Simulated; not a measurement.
# CH8BNSi3 at 2 levels of theory: results, times and hardware

CH8BNSi3 has 14 atoms, and is taken here as neutral and with spin multiplicity 1. A run at the CCSD(T)/def2-SVP level (136 basis functions) finished in 9.9 s, on 2 threads of an Intel Xeon 6975P-C (Granite Rapids).

Neighbour distances include: Si–Si 2.29 to 2.35 Å, Si–C 1.85 Å, B–Si 2.01 to 2.31 Å, C–N 1.18 Å. Single points, run with an electronic-structure code. Hardware for each run: 2 threads of an Intel Xeon 6975P-C (Granite Rapids).
- MP2 (def2-TZVPP, 331 functions; 18 frozen orbitals): 11 s; energy −989.30378 hartree, correlation energy −0.83707 hartree
- CCSD(T) (def2-SVP, 136 functions; 18 frozen orbitals): 9.9 s; energy −988.81155 hartree, correlation energy −0.78761 hartree

No cost ratio is given, since the runs differ in settings.

The CCSD(T)/def2-SVP run was launched with `dft run input.yaml --threads 2 --pin off --max-ram 5220MiB --events-out events.jsonl --progress --plain --runs-dir runs`.

Times are wall-clock times, each measured once on a host shared with other jobs, which makes it rough. The times of the program are those of a development build of December 2026. Unless noted, its times include a search for a lower state from other starts. The results hold for the settings shown, and need not be converged.
